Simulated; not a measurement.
# How long does HSE06 take for Ag3SI?

The system is a crystal of composition Ag3SI. A run at the HSE06 level (5 atoms, 2×2×2 k mesh) finished in 9.7 s, on one NVIDIA H100 GPU and 2 threads of an AMD EPYC 7R13 (Zen 3). Every run below took under five minutes.

Cell: 5 atoms, space group R3, edges of 4.907 Å, angles of 89.7°, 23.63 Å³ per atom. Single points with forces and stress, run with an electronic-structure code. Settings: no spin polarisation.
- PBE (plane waves to 420 eV with PAW; 6×6×6 mesh; also bands on a path): 7.6 s on 4 threads of an Arm Neoverse V1; gap 0.58 eV, pressure 1.0 GPa, largest force 0.099 eV/Å
- r²SCAN (plane waves to 500 eV with PAW; 4×4×4 mesh): 6.5 s on 2 threads of an Arm Neoverse V2; gap 1.06 eV, pressure 0.0 GPa, largest force 0.008 eV/Å
- HSE06 (plane waves to 420 eV with PAW; 2×2×2 mesh; also bands on a path and fields on a grid): 9.7 s on one NVIDIA H100 GPU and 2 threads of an AMD EPYC 7R13 (Zen 3); gap 1.61 eV, pressure 1.3 GPa, largest force 0.130 eV/Å
- HSE06 (plane waves to 420 eV with PAW; 4×4×4 mesh; also bands on a path and fields on a grid): 2.0 min on 4 threads of an Arm Neoverse V1; gap 1.60 eV, pressure 0.7 GPa, largest force 0.074 eV/Å

No ratio to PBE is drawn for r²SCAN, HSE06 (GPU) or HSE06 (CPU), since the runs differ in hardware or settings.

The HSE06 (CPU) run was launched with `dft run input.yaml --threads 4 --pin off --max-ram 4608MiB --backend cpu --events-out ev --progress --plain --runs-dir out`.

Times are wall-clock times, each measured once on a shared host, where other jobs can slow it. Other jobs may have used the GPU too. The program was a development build of December 2026, and later builds may differ in speed. Gaps are read on the k mesh, which can miss the band edges. The results hold for the settings shown, and need not be converged.
